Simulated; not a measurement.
# How long does r²SCAN take for AlSnPH6?

AlSnPH6 has 9 atoms, and is taken here as neutral and with spin multiplicity 1. A run at the r²SCAN-D4/def2-SVP level (92 basis functions) needed 1.0 s, on 2 threads of an Intel Xeon 6975P-C (Granite Rapids). Every run below took under ten seconds.

Neighbour distances: Sn–P 2.53 Å, Al–Sn 2.82 Å, P–H 1.40 to 1.41 Å, Al–H 1.54 to 1.73 Å. Single points, computed with an electronic-structure code. Each one ran with 2 threads of an Intel Xeon 6975P-C (Granite Rapids).
- r²SCAN-D4 (def2-SVP, 92 functions; no search from other starts; core potential): 1.0 s; energy −801.49029 hartree, HOMO–LUMO gap 2.79 eV
- HF (STO-3G, 51 functions): 0.30 s; energy −6542.60534 hartree

No ratio is drawn from the two times, since the runs differ in settings.

The r²SCAN-D4/def2-SVP run was launched with `dft run input.yaml --threads 2 --pin off --max-ram 4350MiB --events-out events.jsonl --progress --plain --runs-dir runs`.

Each time is the wall time of a single run on a host shared with other jobs, which makes it rough. The program was a development build of December 2026, and later builds may differ in speed. Unless noted, its times include a search for a lower state from other starts. The results hold for the settings shown, and need not be converged.
